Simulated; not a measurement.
# C2H7Zn: results and run times by method

C2H7Zn has 10 atoms, and is taken here as neutral and with spin multiplicity 2. A run at the CCSD(T)/def2-TZVPP level (224 basis functions) finished in 3.0 min, on 8 threads of an Arm Neoverse V1. Every run below took under five minutes.

Neighbour distances: Zn–C 1.91 to 1.94 Å, C–H 1.09 Å, H–H 0.75 Å. No bond of normal length joins H2 and C2H5Zn, which come within 2.83 Å. Single points, computed with an electronic-structure code. Settings: unrestricted. Each one ran with 8 threads of an Arm Neoverse V1.

| Method | Basis | Energy (hartree) | Correlation energy (hartree) | Wall time | Notes |
| --- | --- | --- | --- | --- | --- |
| LDA | def2-TZVPP (224 functions) | −1856.04595 | – | 0.95 s |  |
| PBE-D4 | def2-TZVPP (224 functions) | −1859.36150 | – | 1.9 s |  |
| B97M-V | def2-TZVPP (224 functions) | −1859.39139 | – | 7.0 s |  |
| r²SCAN-D4 | def2-TZVPP (224 functions) | −1859.68519 | – | 3.9 s |  |
| HF | STO-3G (35 functions) | −1836.19943 | – | 1.9 s |  |
| B3LYP-D4 | def2-TZVPP (224 functions) | −1859.82023 | – | 2.4 s |  |
| PBE0-D4 | def2-TZVPP (224 functions) | −1859.39586 | – | 3.1 s |  |
| ωB97M-V | def2-TZVPP (224 functions) | −1859.58425 | – | 8.5 s |  |
| PBE-QIDH | def2-TZVPP (224 functions) | −1859.13442 | – | 3.5 s | 11 frozen orbitals |
| MP2 | def2-QZVPP (424 functions) | −1858.52893 | −0.93608 | 12 s | 11 frozen orbitals |
| RPA@PBE | def2-TZVPP (224 functions) | −1858.79585 | −1.30575 | 4.4 s | 11 frozen orbitals |
| CCSD(T) | def2-TZVPP (224 functions) | −1858.44247 | −0.89534 | 3.0 min | 11 frozen orbitals |

No ratio to PBE-D4/def2-TZVPP is drawn for the higher levels, because of different settings or searches for a lower state. ⟨S²⟩ of the unrestricted determinant reaches 2.59, against 0.75 for a pure spin state.

The CCSD(T)/def2-TZVPP run was launched with `dft run in.yaml --threads 8 --pin off --events-out ev --progress --plain --max-ram 19148MiB`.

Each time is the wall time of a single run on a host shared with other jobs, which makes it rough. The times of the program are those of a development build of December 2026. Unless noted, its times include a search for a lower state from other starts. Results belong to these settings; their convergence is not shown here.
